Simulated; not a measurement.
# C2H10B2Si: results and run times by method

C2H10B2Si (SMILES CB[SiH2]BC) has 15 atoms, and is taken here as neutral and with spin multiplicity 1. A run at the CCSD(T)/def2-TZVPP level (306 basis functions) took 13 min, on 4 threads of an Arm Neoverse V2.

Neighbour distances include: B–Si 2.02 Å, B–C 1.55 Å, Si–H 1.49 Å, C–H 1.09 to 1.10 Å. Single points, run with an electronic-structure code. Each run used 4 threads of an Arm Neoverse V2.

| Method | Basis | Energy (hartree) | Correlation energy (hartree) | HOMO–LUMO gap (eV) | Dipole (D) | Wall time | Notes |
| --- | --- | --- | --- | --- | --- | --- | --- |
| PBE-D4 | def2-TZVPP (306 functions) | −421.07616 | – | 3.00 | 0.73 | 2.6 s | also forces |
| r²SCAN-D4 | def2-TZVPP (306 functions) | −421.31710 | – | 3.47 | 0.74 | 4.8 s | also forces |
| PBE0-D4 | def2-TZVPP (306 functions) | −421.13982 | – | 5.02 | – | 3.1 s |  |
| ωB97M-V | def2-TZVPP (306 functions) | −421.31491 | – | 9.03 | 0.72 | 12 s | also forces |
| ωB97X-V | def2-TZVPP (306 functions) | −421.35395 | – | 9.44 | – | 8.5 s |  |
| B2PLYP | def2-TZVPP (306 functions) | −421.16989 | – | – | – | 6.5 s | 9 frozen orbitals |
| MP2 | def2-QZVPP (598 functions) | −420.61469 | −0.72334 | – | – | 26 s | 9 frozen orbitals |
| CCSD(T) | def2-TZVPP (306 functions) | −420.65870 | −0.78234 | – | – | 13 min | 9 frozen orbitals |

At the same numerical settings on the same kind of machine, r²SCAN-D4/def2-TZVPP took about 1.8 times as long as PBE-D4/def2-TZVPP, and ωB97M-V/def2-TZVPP about 4.6 times. No ratio to PBE-D4/def2-TZVPP is drawn for the other higher levels, since the runs differ in settings.

The CCSD(T)/def2-TZVPP run was launched with `dft run in.yaml --threads 4 --pin off --events-out ev --progress --plain --max-ram 10444MiB`.

Times are wall-clock times, each measured once on a shared host, where other jobs can slow it. The program was a development build of December 2026, and later builds may differ in speed. Unless noted, its times include a search for a lower state from other starts. Results belong to these settings; their convergence is not shown here.
